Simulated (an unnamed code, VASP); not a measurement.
# How long does B3LYP take for LaTe?

The system is a crystal of composition LaTe. A relaxation of cell and atoms at the B3LYP level (2 atoms, 4×4×4 k mesh) needed 86 s in the unnamed code, on 2 threads of an AMD EPYC 7R43 (Zen 3).

Starting cell: 2 atoms, space group Fm-3m, edges of 4.551 Å, angles of 60°, 33.32 Å³ per atom. Relaxations of cell and atoms, computed with the unnamed code. Settings: no spin polarisation.

| Method | Basis | k mesh | Relaxed volume (Å³/atom) | Gap (eV) | Wall time | Hardware | Notes |
| --- | --- | --- | --- | --- | --- | --- | --- |
| LDA | PAW, 420 eV | 7×7×7 | 31.94 | none | 3.4 s | 2 threads, Intel Xeon 6975P-C (Granite Rapids) |  |
| PBE | PAW, 420 eV | 7×7×7 | 34.18 | none | 3.1 s | 2 threads, Intel Xeon 6975P-C (Granite Rapids) |  |
| r²SCAN | PAW (an earlier set), 500 eV | 9×9×9 | 34.27 | none | 22 s | 2 threads, Intel Xeon Platinum 8488C (Sapphire Rapids) |  |
| HF | PAW, 420 eV | 4×4×4 | 37.45 | none | 73 s | 2 threads, Intel Xeon Platinum 8488C (Sapphire Rapids) | also fields on a grid |
| B3LYP | PAW, 420 eV | 4×4×4 | 35.39 | none | 86 s | 2 threads, AMD EPYC 7R43 (Zen 3) |  |
| B3LYP | PAW, 420 eV | 4×4×4 | 35.39 | none | 42 s | 1 × NVIDIA H100 + 2 threads, AMD EPYC 7R13 (Zen 3) |  |
| HSE06 | PAW, 420 eV | 4×4×4 | 33.62 | none | 29 s | 2 threads, AMD EPYC 9R45 (Zen 5) |  |
| PBE0 | PAW, 420 eV | 4×4×4 | 33.60 | none | 34 s | 2 threads, Intel Xeon 6975P-C (Granite Rapids) |  |

No ratio to PBE is drawn for the higher levels, since the runs differ in hardware or settings.

The cell is the same as at the start above. Single points, computed with VASP 6.6.1. Settings: no spin polarisation.

| Method | Basis | k mesh | Gap (eV) | Pressure (GPa) | Hardware |
| --- | --- | --- | --- | --- | --- |
| PBE | PAW (La, Te), 520 eV | 4×4×4 | none | 1.3 | 1 MPI rank, AMD EPYC 7R43 (Zen 3) |
| r²SCAN | PAW (La, Te), 520 eV | 6×6×6 | none | 1.6 | 1 MPI rank, AMD EPYC 7R13 (Zen 3) |
| r²SCANh | PAW (La, Te), 440 eV | 4×4×4 | none | 1.1 | 1 MPI rank, Intel Xeon Platinum 8375C (Ice Lake) |

The B3LYP (CPU) run was launched with `dft run input.yaml --threads 2 --pin off --max-ram 5632MiB --backend cpu --events-out ev --progress --plain --runs-dir out`.

Each time is the wall time of a single run on a host shared with other jobs, which makes it rough. Other jobs may have used the GPU too. The times of the unnamed code are those of a development build of December 2026. Some runs may not have reached the lowest state. Results belong to these settings; their convergence is not shown here.
